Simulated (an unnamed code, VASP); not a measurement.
The cost of calculations on In14Al6N20

The system is an interface cell of composition In14Al6N20. A run at the HSE06 level (40 atoms, 3×4×1 k mesh) took 20 s in the unnamed code, on one NVIDIA GB200 GPU and 8 threads of an Arm Neoverse V2.

Cell: 40 atoms, edges of 4.984, 3.114 and 32.306 Å, angles of 90°. Single points with forces, populations and analysis of states, computed with the unnamed code. Settings: a 3×4×1 k mesh; no spin polarisation. Hardware for each run: one NVIDIA GB200 GPU and 8 threads of an Arm Neoverse V2.

Method  Basis        Gap (eV)  Largest force (eV/Å)  Wall time
r²SCAN  PAW, 500 eV  0.04      0.166                 2.6 s
HSE06   PAW, 420 eV  0.71      0.108                 20 s

No ratio is drawn from the two times, since the runs differ in settings.

The cell is the same as above. Single points with forces, stress and fields on a grid, run with VASP 6.6.1. Settings: no spin polarisation.

Method  Basis                      k mesh  Gap (eV)  Largest force (eV/Å)  Hardware
PBEsol  PAW (Al, In_d, N), 520 eV  4×6×1   0.07      0.039                 1 MPI rank, Intel Xeon
r²SCAN  PAW (Al, In_d, N), 580 eV  3×4×1   0.06      0.239                 1 MPI rank, AMD EPYC (Zen 5)

The HSE06 run was launched with:
    dft run in.yaml --threads 8 --pin off --max-ram 118750MiB --runs-dir r --events-out ev --progress --plain --backend cuda --devices 0, --max-vram 170GiB

Each time is the wall time of a single run on a shared host, where other jobs can slow it. Other jobs may have used the GPU too. The unnamed code was a development build of December 2026, and later builds may differ in speed. Gaps lie between the cell's highest filled and lowest empty level on the k mesh. Results belong to these settings; their convergence is not shown here.
